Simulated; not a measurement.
# C2H3BClFO2 at 11 levels of theory: results, times and hardware

C2H3BClFO2 (SMILES CC(=O)OB(F)Cl) has 10 atoms, and is taken here as neutral and with spin multiplicity 1. A run at the CCSD(T)/def2-TZVPP level (270 basis functions) took 7.8 min, on 4 threads of an Arm Neoverse V1. Every run below took under ten minutes.

Neighbour distances include: B–Cl 1.75 Å, C–O 1.19 to 1.38 Å, B–F 1.31 Å, B–O 1.36 Å. Single points, run with an electronic-structure code. Hardware for each run: 4 threads of an Arm Neoverse V1.

| Method | Basis | Energy (hartree) | Correlation energy (hartree) | HOMO–LUMO gap (eV) | Dipole (D) | Wall time | Notes |
| --- | --- | --- | --- | --- | --- | --- | --- |
| LDA | def2-TZVPP (270 functions) | −809.51795 | – | 4.89 | – | 1.6 s |  |
| BLYP-D4 | def2-TZVPP (270 functions) | −813.63247 | – | 5.02 | – | 2.7 s |  |
| B97M-V | def2-TZVPP (270 functions) | −813.50541 | – | 5.91 | – | 13 s |  |
| r²SCAN-D4 | def2-TZVPP (270 functions) | −813.48861 | – | 5.63 | 2.89 | 7.0 s | also forces |
| BHLYP-D4 | def2-TZVPP (270 functions) | −813.53140 | – | 10.65 | – | 4.5 s |  |
| HSE06-D4 | def2-TZVPP (270 functions) | −813.13753 | – | 6.99 | – | 4.6 s |  |
| PBE0-D4 | def2-TZVPP (270 functions) | −813.16206 | – | 7.79 | – | 4.2 s |  |
| B2PLYP | def2-TZVPP (270 functions) | −813.32202 | – | – | – | 8.5 s | 11 frozen orbitals |
| MP2 | def2-QZVPP (502 functions) | −812.61393 | −1.41435 | – | – | 33 s | 11 frozen orbitals |
| RPA@PBE | def2-TZVPP (270 functions) | −813.11859 | −2.03101 | – | – | 8.5 s | 11 frozen orbitals |
| CCSD(T) | def2-TZVPP (270 functions) | −812.56075 | −1.38968 | – | – | 7.8 min | 11 frozen orbitals |

With matching settings and hardware, B2PLYP/def2-TZVPP took about 5.3 times as long as LDA/def2-TZVPP, RPA@PBE/def2-TZVPP about 5.3 times and CCSD(T)/def2-TZVPP about 290 times. No ratio to LDA/def2-TZVPP is drawn for r²SCAN-D4/def2-TZVPP or MP2/def2-QZVPP, since the runs differ in settings.

The CCSD(T)/def2-TZVPP run was launched with `dft run in.yaml --threads 4 --pin off --events-out ev --progress --plain --max-ram 10444MiB`.

Each time is the wall time of a single run on a shared host, where other jobs can slow it. The program was a development build of December 2026, and later builds may differ in speed. Unless noted, its times include a search for a lower state from other starts. Results belong to these settings; their convergence is not shown here.
